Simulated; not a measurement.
# What r²SCAN and CCSD(T) cost for C6H7O2P

C6H7O2P (SMILES CC(=O)c1coc(C)p1) has 16 atoms, and is taken here as neutral and with spin multiplicity 1. A run at the CCSD(T)/def2-SVP level (165 basis functions) finished in 86 s, on 4 threads of an Arm Neoverse V1. Every run below took under five minutes.

Neighbour distances: C–P 1.72 to 1.79 Å, C–O 1.21 to 1.35 Å, C–C 1.36 to 1.51 Å, C–H 1.09 to 1.10 Å. Single points, computed with an electronic-structure code. Hardware for each run: 4 threads of an Arm Neoverse V1.

| Method | Basis | Energy (hartree) | Correlation energy (hartree) | Wall time | Notes |
| --- | --- | --- | --- | --- | --- |
| MP2 | def2-TZVPP (388 functions) | −723.45148 | −1.57570 | 18 s | 13 frozen orbitals |
| CCSD(T) | def2-SVP (165 functions) | −722.70559 | −1.38383 | 86 s | 13 frozen orbitals |

No ratio is drawn from the two times, since the runs differ in settings.

Another geometry was used too. Neighbour distances: C–P 1.72 to 1.79 Å, C–O 1.21 to 1.35 Å, C–C 1.37 to 1.51 Å, C–H 1.08 to 1.09 Å. Single point, run with an electronic-structure code. Settings: def2-SVP (165 functions); no search from other starts. r²SCAN-D4 took 2.8 s on 4 threads of an Arm Neoverse V1. Result: energy −724.00990 hartree.

The CCSD(T)/def2-SVP run was launched with `dft run input.yaml --threads 4 --pin off --max-ram 7830MiB --events-out events.jsonl --progress --plain --runs-dir runs`.

Each time is the wall time of a single run on a shared host, where other jobs can slow it. The program was a development build of December 2026, and later builds may differ in speed. Unless noted, its times include a search for a lower state from other starts. Results belong to these settings; their convergence is not shown here.
